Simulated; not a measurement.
The cost of calculations on NaAg3

The system is a crystal of composition NaAg3. A relaxation of cell and atoms at the r²SCAN level (4 atoms, 16×16×16 k mesh) needed 8.7 min, on 1 thread of an Arm Neoverse V2. Every run below took under ten minutes.

Starting cell: 4 atoms, space group I4/mmm, edges of 5.241 Å, angles of 132.3°, 132.3° and 69.8°, 19.33 Å³ per atom. Relaxations of cell and atoms, run with an electronic-structure code. Settings: a 16×16×16 k mesh; no spin polarisation.

Method  Basis        Relaxed volume (Å³/atom)  Gap (eV)  Wall time  Hardware
PBE     PAW, 420 eV  19.14                     none      4.8 min    1 thread, Intel Xeon Platinum 8259CL (Cascade Lake)
r²SCAN  PAW, 500 eV  18.36                     none      8.7 min    1 thread, Arm Neoverse V2

No cost ratio is given, since the runs differ in hardware and settings.

The r²SCAN run was launched with:
    dft run input.yaml --threads 1 --pin off --max-ram 3072MiB --backend cpu --events-out ev --progress --plain --runs-dir out

Each time is the wall time of a single run on a host shared with other jobs, which makes it rough. The times of the program are those of a development build of December 2026. Results belong to these settings; their convergence is not shown here.
